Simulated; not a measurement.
# Timings for CH3BSi: PBE, CCSD(T) and more

CH3BSi has 6 atoms, and is taken here as neutral and with spin multiplicity 1. A run at the CCSD(T)/def2-TZVPP level (146 basis functions) took 9.0 s, on 2 threads of an Arm Neoverse V1. Every run below took under ten seconds.

Neighbour distances: Si–C 1.72 Å, B–C 1.49 Å, Si–H 1.47 to 1.48 Å, C–H 1.09 Å. Single points, computed with an electronic-structure code. Settings: def2-TZVPP (146 functions). Each one ran with 2 threads of an Arm Neoverse V1.

| Method | Energy (hartree) | Correlation energy (hartree) | HOMO–LUMO gap (eV) | Wall time | Notes |
| --- | --- | --- | --- | --- | --- |
| PBE-D4 | −353.87122 | – | – | 1.4 s |  |
| r²SCAN-D4 | −354.04360 | – | – | 3.0 s |  |
| B3LYP-D4 | −354.15395 | – | – | 1.6 s |  |
| PBE0-D4 | −353.90714 | – | 2.97 | 1.6 s |  |
| ωB97M-V | −354.06645 | – | – | 4.4 s |  |
| CCSD(T) | −353.51462 | −0.40682 | – | 9.0 s | 7 frozen orbitals |

On like hardware and at like settings, r²SCAN-D4 took about 2.1 times as long as PBE-D4, ωB97M-V about 3.0 times and CCSD(T) about 6.2 times.

The CCSD(T) run was launched with `dft run in.yaml --threads 2 --pin off --events-out ev --progress --plain --max-ram 4352MiB`.

Each time is the wall time of a single run on a shared host, where other jobs can slow it. The times of the program are those of a development build of December 2026. Unless noted, its times include a search for a lower state from other starts. Results belong to these settings; their convergence is not shown here.
